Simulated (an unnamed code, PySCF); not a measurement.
What r²SCAN cost for C2H5NOSi

C2H5NOSi (SMILES N#CCO[SiH3]) has 10 atoms, and is taken here as neutral and with spin multiplicity 1.

Neighbour distances include: Si–O 1.63 Å, C–O 1.39 Å, C–N 1.14 Å, C–C 1.45 Å. Single points, run with the unnamed code. Hardware for each run: 2 threads of an Intel Xeon at 2.7 GHz.

Method     Basis                    Energy (hartree)  Wall time  Notes
r²SCAN-D4  def2-SVP (99 functions)  −498.27572        1.3 s      no search from other starts
HF         STO-3G (34 functions)    −490.88391        0.18 s

No cost ratio is given, since the runs differ in settings.

Another geometry was used too. Neighbour distances include: Si–O 1.78 Å, C–O 1.35 Å, C–N 1.16 Å, C–C 1.44 Å. Single point, run with PySCF 2.14.0 (with in-house routines). Settings: cc-pVTZ (224 functions); density fitting; PBE0-D3(BJ). Result: energy −498.38921 hartree, HOMO–LUMO gap 7.11 eV, dipole 5.36 D.

The r²SCAN-D4/def2-SVP run was launched with:
    dft run input.yaml --threads 2 --pin off --max-ram 4350MiB --events-out events.jsonl --progress --plain --runs-dir runs

Each time is the wall time of a single run on a host shared with other jobs, which makes it rough. The unnamed code was a development build of December 2026, and later builds may differ in speed. Unless noted, its times include a search for a lower state from other starts. Results belong to these settings; their convergence is not shown here.
